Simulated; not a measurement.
C2H3NSe: results and run times by method

C2H3NSe (SMILES C1=NC[Se]1) has 7 atoms, and is taken here as neutral and with spin multiplicity 1. A run at the CCSD(T)/def2-TZVPP level (183 basis functions) needed 66 s, on 2 threads of an Arm Neoverse V2.

Neighbour distances: C–Se 1.90 to 2.00 Å, C–N 1.27 to 1.45 Å, C–H 1.09 Å. Single points, run with an electronic-structure code. Each run used 2 threads of an Arm Neoverse V2.

Method        Basis                       Energy (hartree)  Correlation energy (hartree)  HOMO–LUMO gap (eV)  Dipole (D)  Wall time  Notes
LDA           def2-TZVPP (183 functions)  −2529.74402       –                             3.71                –           1.1 s
revPBE-D4     def2-TZVPP (183 functions)  −2534.11050       –                             3.74                –           1.9 s
B97M-V        def2-TZVPP (183 functions)  −2533.87462       –                             4.25                –           8.0 s
r²SCAN-D4     def2-TZVPP (183 functions)  −2534.23398       –                             4.13                0.79        4.7 s      also forces
CAM-B3LYP-D4  def2-TZVPP (183 functions)  −2534.37632       –                             8.10                –           2.9 s
HSE06-D4      def2-TZVPP (183 functions)  −2533.88099       –                             4.98                –           2.7 s
PBE0-D4       def2-TZVPP (183 functions)  −2533.88514       –                             5.76                –           2.6 s
PBE-QIDH      def2-TZVPP (183 functions)  −2533.53966       –                             –                   –           4.8 s      12 frozen orbitals
MP2           def2-QZVPP (350 functions)  −2532.94824       −1.13093                      –                   –           18 s       12 frozen orbitals
RPA@PBE       def2-TZVPP (183 functions)  −2532.94440       −1.23212                      –                   –           4.9 s      12 frozen orbitals
CCSD(T)       def2-TZVPP (183 functions)  −2532.61144       −0.84735                      –                   –           66 s       12 frozen orbitals

At the same numerical settings on the same kind of machine, PBE-QIDH/def2-TZVPP took about 4.3 times as long as LDA/def2-TZVPP, RPA@PBE/def2-TZVPP about 4.4 times and CCSD(T)/def2-TZVPP about 60 times. No ratio to LDA/def2-TZVPP is drawn for r²SCAN-D4/def2-TZVPP or MP2/def2-QZVPP, since the runs differ in settings.

The CCSD(T)/def2-TZVPP run was launched with:
    dft run in.yaml --threads 2 --pin off --events-out ev --progress --plain --max-ram 4352MiB

Each time is the wall time of a single run on a shared host, where other jobs can slow it. The program was a development build of December 2026, and later builds may differ in speed. Unless noted, its times include a search for a lower state from other starts. The results hold for the settings shown, and need not be converged.
